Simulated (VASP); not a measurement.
# The cost of calculations on Ba7Ti8O24

The system is a supercell of composition Ba7Ti8O24 with a charge of −1 per cell. A run at the r²SCANh level (39 atoms, 1×1×1 k mesh) finished in 18 min in VASP, on one NVIDIA H100 GPU and 4 MPI ranks on an AMD EPYC 7R13 (Zen 3).

Cell: 39 atoms, edges of 7.969, 7.969 and 8.411 Å, angles of 90°, 13.70 Å³ per atom. Single points with forces, stress and populations, run with VASP 6.6.1. Settings: a 1×1×1 k mesh; spin-polarised; total moment held.
- PBE (plane waves to 520 eV with PAW (Ba_sv, O, Ti_sv)): 9.9 min with 1 MPI rank on an Intel Xeon Platinum 8481C (Sapphire Rapids); largest force 0.125 eV/Å, net moment 1.00 μB
- r²SCANh (plane waves to 580 eV with PAW (Ba_sv, O, Ti_sv); PRECFOCK = Fast; also fields on a grid): 18 min on one NVIDIA H100 GPU and 4 MPI ranks on an AMD EPYC 7R13 (Zen 3); largest force 0.382 eV/Å, net moment 1.00 μB

No cost ratio is given, since the runs differ in hardware and settings. The time of r²SCANh includes a first step with PBE, which took 4.0 min.

Each step of the r²SCANh run was launched with `mpirun -np 4 vasp_gam > vasp.out`.

Times are wall-clock times, each measured once on a host shared with other jobs, which makes it rough. Other jobs may have used the GPU too. The 1×1×1 mesh is coarse, and a denser one would cost more. The results hold for the settings shown, and need not be converged.
